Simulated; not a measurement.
# Zr3S6: results and run times by method

The system is a slab of composition Zr3S6. A relaxation of the atoms and part of the cell at the r²SCAN-D3(BJ) level (9 atoms, 12×12×1 k mesh) needed 3.1 min, on 4 threads of an Intel Xeon Platinum 8259CL (Cascade Lake). Every run below took under five minutes.

Starting cell: 9 atoms, edges of 3.640, 3.640 and 48.775 Å, angles of 90°, 90° and 120°. Relaxations of the atoms and part of the cell, computed with an electronic-structure code. Settings: a 12×12×1 k mesh; no spin polarisation. Hardware for each run: 4 threads of an Intel Xeon Platinum 8259CL (Cascade Lake).
- LDA (plane waves to 420 eV with PAW (an earlier set)): 1.9 min; gap 0.80 eV
- PBEsol (plane waves to 420 eV with PAW (an earlier set)): 76 s; gap 0.91 eV
- r²SCAN-D3(BJ) (plane waves to 500 eV with PAW (an earlier set)): 3.1 min; gap 1.43 eV

No ratio to LDA is drawn for r²SCAN-D3(BJ), since the runs differ in settings.

The r²SCAN-D3(BJ) run was launched with `dft run input.yaml --threads 4 --pin off --max-ram 14336MiB --backend cpu --events-out ev --progress --plain --runs-dir out`.

Times are wall-clock times, each measured once on a shared host, where other jobs can slow it. The program was a development build of December 2026, and later builds may differ in speed. Gaps lie between the cell's highest filled and lowest empty level on the k mesh. The results hold for the settings shown, and need not be converged.
